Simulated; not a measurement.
# What PBE and CCSD(T) cost for In3P2

In3P2 has 5 atoms, and is taken here with a charge of +1 and with spin multiplicity 1. A run at the CCSD(T)/def2-SVP level (114 basis functions) needed 16 s, on 4 threads of an Arm Neoverse V2, building on an earlier run. Every run below took under a minute.

Neighbour distances: In–In 3.11 Å, In–P 2.66 Å. Single points, computed with an electronic-structure code. Settings: no search from other starts; core potential; started from an earlier run. Hardware for each run: 4 threads of an Arm Neoverse V2.

| Method | Basis | Energy (hartree) | Correlation energy (hartree) | HOMO–LUMO gap (eV) | Wall time | Notes |
| --- | --- | --- | --- | --- | --- | --- |
| PBE-D4 | def2-TZVP (224 functions) | −1252.66224 | – | 0.58 | 4.0 s | also forces |
| r²SCAN-D4 | def2-TZVP (224 functions) | −1253.09790 | – | 0.72 | 8.0 s |  |
| CAM-B3LYP-D4 | def2-TZVP (224 functions) | −1252.84969 | – | 3.65 | 7.5 s |  |
| PBE0-D4 | def2-TZVP (224 functions) | −1252.68668 | – | 1.90 | 6.0 s |  |
| B2PLYP | def2-TZVP (224 functions) | −1252.06060 | – | – | 10 s | 22 frozen orbitals |
| CCSD(T) | def2-SVP (114 functions) | −1249.19343 | −0.54642 | – | 16 s | 22 frozen orbitals |

No ratio to PBE-D4/def2-TZVP is drawn for the higher levels, since the runs differ in settings.

The CCSD(T)/def2-SVP run was launched with `dft run in.yaml --threads 4 --pin off --events-out ev --progress --plain --max-ram 4787MiB`.

Times are wall-clock times, each measured once on a shared host, where other jobs can slow it. The program was a development build of December 2026, and later builds may differ in speed. Results belong to these settings; their convergence is not shown here.
